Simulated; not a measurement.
# C2H4BrNa: results and run times by method

C2H4BrNa (SMILES [Na][CH2]CBr) has 8 atoms, and is taken here as neutral and with spin multiplicity 1. A run at the CCSD(T)/def2-SVP level (95 basis functions) finished in 27 s, on 1 thread of an Intel Xeon at 2.5 GHz (Skylake/Cascade Lake). Every run below took under a minute.

Neighbour distances: C–Br 2.23 Å, Na–C 2.37 Å, C–C 1.44 Å, C–H 1.10 Å. Single points, computed with an electronic-structure code. Hardware for each run: 1 thread of an Intel Xeon at 2.5 GHz (Skylake/Cascade Lake).

| Method | Basis | Energy (hartree) | Correlation energy (hartree) | Wall time | Notes |
| --- | --- | --- | --- | --- | --- |
| MP2 | def2-TZVPP (198 functions) | −2813.13570 | −0.80915 | 18 s | 12 frozen orbitals |
| CCSD(T) | def2-SVP (95 functions) | −2812.43823 | −0.57497 | 27 s | 12 frozen orbitals |

No ratio is drawn from the two times, since the runs differ in settings.

Another geometry was used too. Neighbour distances: C–Br 2.34 Å, Na–C 2.39 Å, C–C 1.40 Å, C–H 1.08 to 1.09 Å. Single point, computed with an electronic-structure code. Settings: def2-SVP (95 functions); no search from other starts. r²SCAN-D4 took 6.6 s on 1 thread of an Intel Xeon at 2.5 GHz (Skylake/Cascade Lake). Result: energy −2814.52612 hartree.

The CCSD(T)/def2-SVP run was launched with `dft run input.yaml --threads 1 --pin off --max-ram 2610MiB --events-out events.jsonl --progress --plain --runs-dir runs`.

Times are wall-clock times, each measured once on a host shared with other jobs, which makes it rough. The program was a development build of December 2026, and later builds may differ in speed. Unless noted, its times include a search for a lower state from other starts. The results hold for the settings shown, and need not be converged.
